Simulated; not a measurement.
# Hg3O2 at 7 levels of theory: results, times and hardware

Hg3O2 has 5 atoms, and is taken here as neutral and with spin multiplicity 1. A run at the CCSD(T)/def2-SVP level (124 basis functions) needed 2.7 min, on 4 threads of an Intel Xeon at 2.5 GHz, building on an earlier run. Every run below took under five minutes.

Neighbour distances: Hg–Hg 3.06 to 3.16 Å, Hg–O 1.99 to 2.28 Å. Single points, computed with an electronic-structure code. Settings: no search from other starts; core potential; started from an earlier run. Each one ran with 4 threads of an Intel Xeon at 2.5 GHz.

| Method | Basis | Energy (hartree) | Correlation energy (hartree) | HOMO–LUMO gap (eV) | Wall time | Notes |
| --- | --- | --- | --- | --- | --- | --- |
| PBE-D4 | def2-SVP (124 functions) | −610.64528 | – | 0.56 | 4.5 s |  |
| r²SCAN-D4 | def2-TZVP (191 functions) | −611.01691 | – | 0.87 | 13 s |  |
| B3LYP-D4 | def2-TZVP (191 functions) | −611.04183 | – | 1.88 | 12 s |  |
| HSE06-D4 | def2-TZVP (191 functions) | −610.68736 | – | 1.47 | 10 s |  |
| PBE0-D4 | def2-SVP (124 functions) | −610.47507 | – | 2.11 | 6.5 s |  |
| MP2 | def2-TZVP (191 functions) | −609.04798 | −1.89821 | – | 32 s | 2 frozen orbitals |
| CCSD(T) | def2-SVP (124 functions) | −608.45892 | −1.53329 | – | 2.7 min | 2 frozen orbitals |

No ratio to PBE-D4/def2-SVP is drawn for the higher levels, because of different settings or a start from an earlier run.

The CCSD(T)/def2-SVP run was launched with `dft run in.yaml --threads 4 --pin off --events-out ev --progress --plain --max-ram 4787MiB`.

Each time is the wall time of a single run on a host shared with other jobs, which makes it rough. The program was a development build of December 2026, and later builds may differ in speed. The results hold for the settings shown, and need not be converged.
